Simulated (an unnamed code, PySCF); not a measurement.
# Timings for C4H7FSi: PBE, CCSD(T) and more

C4H7FSi (SMILES C#CCC[SiH2]F) has 13 atoms, and is taken here as neutral and with spin multiplicity 1.

Neighbour distances include: Si–F 1.63 Å, Si–C 1.87 Å, C–C 1.21 to 1.53 Å, Si–H 1.49 Å. NMR calculations, computed with PySCF 2.14.0 (with in-house routines). Settings: pcSseg-1 (144 functions); density fitting. Each run used 1 thread of an Arm Neoverse V2.

| Method | Mean C shielding (ppm) | Mean H shielding (ppm) | HOMO–LUMO gap (eV) | Wall time |
| --- | --- | --- | --- | --- |
| B97-D | 133.0 | 28.75 | 6.17 | 16 s |
| PBE | 131.6 | 28.46 | 6.03 | 16 s |
| B3LYP | 130.9 | 28.77 | 7.72 | 13 s |
| CAM-B3LYP | 133.2 | 28.75 | 10.61 | 19 s |
| PBE0 | 135.7 | 28.61 | 8.20 | 14 s |

At the same numerical settings on the same kind of machine, PBE0 took about 0.89 times as long as PBE. A ratio under one can come from fewer iterations or a quieter host.

Another geometry was used too. Neighbour distances include: Si–F 1.65 Å, Si–C 1.88 Å, C–C 1.22 to 1.55 Å, Si–H 1.50 Å. Single points, run with the unnamed code. Hardware for each run: 2 threads of an Intel Xeon at 2.7 GHz.

| Method | Basis | Energy (hartree) | Correlation energy (hartree) | Notes |
| --- | --- | --- | --- | --- |
| MP2 | def2-TZVPP (295 functions) | −545.05425 | −1.02184 | 10 frozen orbitals |
| CCSD(T) | def2-SVP (123 functions) | −544.52594 | −0.89960 | 10 frozen orbitals |

Another geometry was used too. Neighbour distances include: Si–F 1.61 Å, Si–C 1.90 Å, C–C 1.20 to 1.54 Å, Si–H 1.45 to 1.46 Å. Single point, computed with the unnamed code. Settings: def2-SVP (123 functions); no search from other starts; r²SCAN-D4 on 2 threads of an Intel Xeon at 2.7 GHz. Result: energy −545.50211 hartree.

The CCSD(T)/def2-SVP run was launched with `dft run input.yaml --threads 2 --pin off --max-ram 4350MiB --events-out events.jsonl --progress --plain --runs-dir runs`.

Times are wall-clock times, each measured once on a shared host, where other jobs can slow it. The results hold for the settings shown, and need not be converged.
